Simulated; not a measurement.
# Timings for C2HInO: r²SCAN, CCSD(T) and more

C2HInO (SMILES OC#[C][In]) has 5 atoms, and is taken here as neutral and with spin multiplicity 1. A run at the CCSD(T)/def2-TZVPP level (157 basis functions) finished in 77 s, on 1 thread of an Arm Neoverse V1. Every run below took under five minutes.

Neighbour distances: In–C 2.25 Å, C–O 1.33 Å, C–C 1.22 Å, O–H 0.96 Å. Single points, run with an electronic-structure code. Each run used 1 thread of an Arm Neoverse V1.
- r²SCAN-D4 (def2-SVP, 73 functions; no search from other starts; core potential): 1.8 s; energy −341.96221 hartree
- HF (STO-3G, 43 functions): 0.52 s; energy −5831.98022 hartree

No cost ratio is given, since the runs differ in settings.

Another geometry was used too. Neighbour distances: In–C 2.19 Å, C–O 1.30 Å, C–C 1.23 Å, O–H 0.97 Å. Single point, run with an electronic-structure code. Settings: def2-TZVPP (157 functions); core potential. CCSD(T) (7 frozen orbitals) took 77 s on 1 thread of an Arm Neoverse V1. Result: energy −341.21937 hartree, correlation energy −0.83044 hartree.

The CCSD(T)/def2-TZVPP run was launched with `dft run input.yaml --threads 1 --pin off --max-ram 2610MiB --events-out events.jsonl --progress --plain --runs-dir runs`.

Each time is the wall time of a single run on a shared host, where other jobs can slow it. The times of the program are those of a development build of December 2026. Unless noted, its times include a search for a lower state from other starts. The results hold for the settings shown, and need not be converged.
